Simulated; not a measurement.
# MgBe at 12 levels of theory: results, times and hardware

MgBe has 2 atoms, and is taken here with a charge of −1 and with spin multiplicity 4, which need not be its ground state. A run at the full CI/aug-cc-pVDZ level (50 basis functions) took 4.5 min, on 1 thread of an Arm Neoverse V1. Every run below took under five minutes.

Neighbour distances: Mg–Be 2.71 Å. Single points, computed with an electronic-structure code. Each one ran with 1 thread of an Arm Neoverse V1.

| Method | Basis | Energy (hartree) | Correlation energy (hartree) | Wall time | Notes |
| --- | --- | --- | --- | --- | --- |
| PBE | aug-cc-pVDZ (50 functions) | −214.56253 | – | 16 s | unrestricted |
| r²SCAN | aug-cc-pVDZ (50 functions) | −214.68221 | – | 34 s | unrestricted; also forces |
| HF | aug-cc-pVDZ (50 functions) | −214.15576 | – | 2.4 s | unrestricted |
| B3LYP | aug-cc-pVDZ (50 functions) | −214.73706 | – | 13 s | unrestricted |
| HSE06 | aug-cc-pVDZ (50 functions) | −214.57886 | – | 22 s | unrestricted |
| r²SCAN0 | aug-cc-pVDZ (50 functions) | −214.67549 | – | 37 s | unrestricted |
| B2PLYP | aug-cc-pVDZ (50 functions) | −214.57154 | – | 19 s | 6 frozen orbitals; unrestricted |
| MP2 | aug-cc-pVDZ (50 functions) | −214.20064 | −0.04488 | 2.5 s | 6 frozen orbitals; unrestricted |
| RPA@PBE | aug-cc-pVDZ (50 functions) | −214.28702 | −0.14960 | 17 s | 6 frozen orbitals; unrestricted |
| CCSD(T) | STO-3G (14 functions) | −211.17132 | −0.03781 | 0.51 s | 6 frozen orbitals; restricted open-shell; also forces |
| CCSDT(Q) | aug-cc-pVDZ (50 functions) | −214.22812 | −0.07236 | 32 s | 6 frozen orbitals; unrestricted |
| full CI | aug-cc-pVDZ (50 functions) | −214.22821 | – | 4.5 min | 6 frozen orbitals; restricted open-shell |

No ratio to PBE/aug-cc-pVDZ is drawn for the higher levels, because of different settings or searches for a lower state. The highest filled level lies above zero in at least one run, where the extra charge is then held only by the finite basis. The T1 diagnostic reaches 0.090, so coupled cluster is less dependable here than usual.

The full CI/aug-cc-pVDZ run was launched with `dft run in.yaml --threads 1 --pin off --events-out ev --progress --plain --max-ram 1843MiB`.

Times are wall-clock times, each measured once on a host shared with other jobs, which makes it rough. The program was a development build of December 2026, and later builds may differ in speed. Unless noted, its times include a search for a lower state from other starts. The results hold for the settings shown, and need not be converged.
